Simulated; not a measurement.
# How long does PBE0 take for C2HKS?

C2HKS has 5 atoms, and is taken here as neutral and with spin multiplicity 3, which need not be its ground state. A run at the PBE0/def2-TZVPD level (165 basis functions) needed 29 s, on 1 thread of an Arm Neoverse V2. Every run below took under a minute.

Neighbour distances include: K–S 2.98 Å, K–C 2.71 to 2.95 Å, C–S 1.67 Å, C–C 1.24 Å. Single point, computed with an electronic-structure code. Settings: def2-TZVPD (165 functions); unrestricted. PBE0 took 29 s on 1 thread of an Arm Neoverse V2. Result: energy −1074.43807 hartree.

Another geometry was used too. Neighbour distances include: K–S 3.00 Å, K–C 2.73 to 2.95 Å, C–S 1.66 Å, C–C 1.25 Å. Single point, computed with an electronic-structure code. Settings: def2-SVP (75 functions); unrestricted; no search from other starts. r²SCAN-D4 took 6.0 s on 1 thread of an Arm Neoverse V2. Result: energy −1074.44088 hartree.

The PBE0/def2-TZVPD run was launched with `dft run input.yaml --threads 1 --pin off --max-ram 2610MiB --events-out events.jsonl --progress --plain --runs-dir runs`.

Times are wall-clock times, each measured once on a host shared with other jobs, which makes it rough. The program was a development build of December 2026, and later builds may differ in speed. Unless noted, its times include a search for a lower state from other starts. The results hold for the settings shown, and need not be converged.
